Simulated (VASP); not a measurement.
# MgZn2H12O6Br6: results and run times by method

The system is a periodic cell of composition MgZn2H12O6Br6. A run at the r²SCAN level (27 atoms, 4×4×4 k mesh) needed 4.2 min in VASP, on one NVIDIA H100 GPU and 4 MPI ranks on an AMD EPYC 7R13 (Zen 3). Every run below took under five minutes.

Cell: 27 atoms, space group Immm, edges of 8.496 Å, angles of 121.6°, 104.8° and 102.8°, 16.88 Å³ per atom. Single points with forces, stress and field gradients, run with VASP 6.6.1. Settings: a 4×4×4 k mesh; no spin polarisation.
- PBE (plane waves to 520 eV with PAW (Br, H, Mg, O, Zn)): 4.1 min on one NVIDIA H100 GPU and 1 MPI rank on an AMD EPYC 7R13 (Zen 3); gap 3.63 eV, pressure −0.1 GPa, largest force 0.179 eV/Å
- r²SCAN (plane waves to 580 eV with PAW (Br, H, Mg, O, Zn)): 4.2 min on one NVIDIA H100 GPU and 4 MPI ranks on an AMD EPYC 7R13 (Zen 3); gap 4.21 eV, pressure −1.9 GPa, largest force 0.415 eV/Å

No ratio is drawn from the two times, since the runs differ in hardware and settings. The time of r²SCAN includes a first step with PBE, which took 2.0 min. A busy host probably lengthened the runs of PBE and r²SCAN.

Each step of the r²SCAN run was launched with `mpirun -np 4 vasp_std > vasp.out`.

Each time is the wall time of a single run on a shared host, where other jobs can slow it. Other jobs may have used the GPU too. Gaps are read on the k mesh, which can miss the band edges. The results hold for the settings shown, and need not be converged.
